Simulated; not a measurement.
What HF and r²SCAN cost for CH3Al2Si

CH3Al2Si has 7 atoms, and is taken here as neutral and with spin multiplicity 2. A run at the r²SCAN-D4/def2-SVP level (83 basis functions) finished in 3.3 s, on 1 thread of an Intel Xeon 6975P-C (Granite Rapids). Every run below took under ten seconds.

Neighbour distances include: Al–Si 2.45 Å, Al–Al 2.62 Å, Si–C 2.14 Å, Al–C 2.02 Å. Single points, computed with an electronic-structure code. Settings: unrestricted. Hardware for each run: 1 thread of an Intel Xeon 6975P-C (Granite Rapids).

Method     Basis                    Energy (hartree)  Wall time  Notes
r²SCAN-D4  def2-SVP (83 functions)  −813.77512        3.3 s      no search from other starts
HF         STO-3G (35 functions)    −802.53014        0.50 s

No ratio is drawn from the two times, since the runs differ in settings.

The r²SCAN-D4/def2-SVP run was launched with:
    dft run input.yaml --threads 1 --pin off --max-ram 2610MiB --events-out events.jsonl --progress --plain --runs-dir runs

Each time is the wall time of a single run on a host shared with other jobs, which makes it rough. The times of the program are those of a development build of December 2026. Unless noted, its times include a search for a lower state from other starts. The results hold for the settings shown, and need not be converged.
